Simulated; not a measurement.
CV at 10 levels of theory: results, times and hardware

CV has 2 atoms, and is taken here with a charge of +1 and with spin multiplicity 3, which need not be its ground state. A run at the CCSDTQ/def2-SVP level (45 basis functions) took 88 s, on one NVIDIA H100 GPU and 2 threads of an AMD EPYC 7R13 (Zen 3).

Neighbour distances: V–C 1.64 Å. Single points, run with an electronic-structure code. Settings: def2-TZVPP (95 functions); unrestricted.

Method   Energy (hartree)  Correlation energy (hartree)  Wall time  Hardware                                            Notes
LDA      −979.13167        –                             3.6 s      1 × NVIDIA H100 + 2 threads, AMD EPYC 7R13 (Zen 3)
PBE      −981.37233        –                             3.0 s      1 × NVIDIA H100 + 2 threads, AMD EPYC 7R13 (Zen 3)
r²SCAN   −981.58922        –                             2.6 s      1 × NVIDIA H100 + 2 threads, AMD EPYC 7R13 (Zen 3)  also forces
HF       −980.34252        –                             24 s       1 thread, AMD EPYC 7R13 (Zen 3)
B3LYP    −981.64902        –                             6.5 s      1 × NVIDIA H100 + 2 threads, AMD EPYC 7R13 (Zen 3)
PBE0     −981.37147        –                             3.8 s      1 × NVIDIA H100 + 2 threads, AMD EPYC 7R13 (Zen 3)  also forces
ωB97M-V  −981.54882        –                             7.5 s      1 × NVIDIA H100 + 2 threads, AMD EPYC 7R13 (Zen 3)  also forces
B2PLYP   −981.32769        –                             9.5 s      1 × NVIDIA H100 + 2 threads, AMD EPYC 7R13 (Zen 3)  10 frozen orbitals
RPA@PBE  −980.72522        −0.49817                      3.5 s      1 × NVIDIA H100 + 2 threads, AMD EPYC 7R13 (Zen 3)  10 frozen orbitals

No ratio to PBE is drawn for the higher levels, because of different settings or searches for a lower state. ⟨S²⟩ of the unrestricted determinant reaches 3.45, against 2.00 for a pure spin state.

Another geometry was used too. Neighbour distances: V–C 1.57 Å. Single points, run with an electronic-structure code. Settings: def2-SVP (45 functions).

Method  Energy (hartree)  Correlation energy (hartree)  Wall time  Hardware                                            Notes
PBE     −981.20398        –                             6.0 s      1 thread, AMD EPYC 7R13 (Zen 3)                     unrestricted
CCSDTQ  −980.39314        −0.30467                      88 s       1 × NVIDIA H100 + 2 threads, AMD EPYC 7R13 (Zen 3)  10 frozen orbitals; restricted open-shell

No ratio is drawn from the two times, since the runs differ in hardware and settings. The T1 diagnostic reaches 0.082, so coupled cluster is less dependable here than usual.

The CCSDTQ/def2-SVP run was launched with:
    dft run in.yaml --threads 2 --pin off --events-out ev --progress --plain --max-ram 16896MiB --backend cuda --devices 0, --max-vram 18GiB

Each time is the wall time of a single run on a shared host, where other jobs can slow it. Other jobs may have used the GPU too. The program was a development build of December 2026, and later builds may differ in speed. Unless noted, its times include a search for a lower state from other starts. Results belong to these settings; their convergence is not shown here.
